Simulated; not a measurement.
# Cl at 4 levels of theory: results, times and hardware

The system is a crystal of composition Cl. A run at the HSE06 level (2 atoms, 1×1×1 k mesh) finished in 2.8 s, on one NVIDIA GB300 GPU and 8 threads of an Arm Neoverse V2. Every run below took under a minute.

Cell: 2 atoms, space group Pmmm, edges of 11.000, 11.500 and 12.000 Å, angles of 90°, 759.00 Å³ per atom. Single points with forces and populations, run with an electronic-structure code. Settings: a 1×1×1 k mesh; no spin polarisation. Each run used one NVIDIA GB300 GPU and 8 threads of an Arm Neoverse V2.

| Method | Basis | Gap (eV) | Largest force (eV/Å) | Wall time | Notes |
| --- | --- | --- | --- | --- | --- |
| PBEsol | PAW, 420 eV | 3.01 | 0.010 | 2.5 s | also stress |
| r²SCAN | PAW, 500 eV | 3.47 | 0.025 | 2.4 s |  |
| HSE06 | PAW, 420 eV | 4.75 | 0.210 | 2.8 s |  |

No ratio to PBEsol is drawn for r²SCAN or HSE06, since the runs differ in settings. From PBEsol to HSE06 the gap goes from 3.01 to 4.75 eV.

Starting cell: 2 atoms, space group Pmmm, edges of 9.000, 9.200 and 11.000 Å, angles of 90°, 455.40 Å³ per atom. Relaxations of the atoms, computed with an electronic-structure code. Settings: a 1×1×1 k mesh; no spin polarisation. Each one ran with 4 threads of an Arm Neoverse V2.

| Method | Basis | Gap (eV) | Wall time |
| --- | --- | --- | --- |
| LDA | PAW, 420 eV | 2.99 | 1.2 s |
| r²SCAN | PAW, 500 eV | 3.46 | 16 s |

No ratio is drawn from the two times, since the runs differ in settings.

The r²SCAN (relaxation) run was launched with `dft run input.yaml --threads 4 --pin off --max-ram 10240MiB --backend cpu --events-out ev --progress --plain --runs-dir out`.

Times are wall-clock times, each measured once on a host shared with other jobs, which makes it rough. Other jobs may have used the GPU too. The program was a development build of December 2026, and later builds may differ in speed. Gaps are read on the k mesh, which can miss the band edges. Results belong to these settings; their convergence is not shown here.
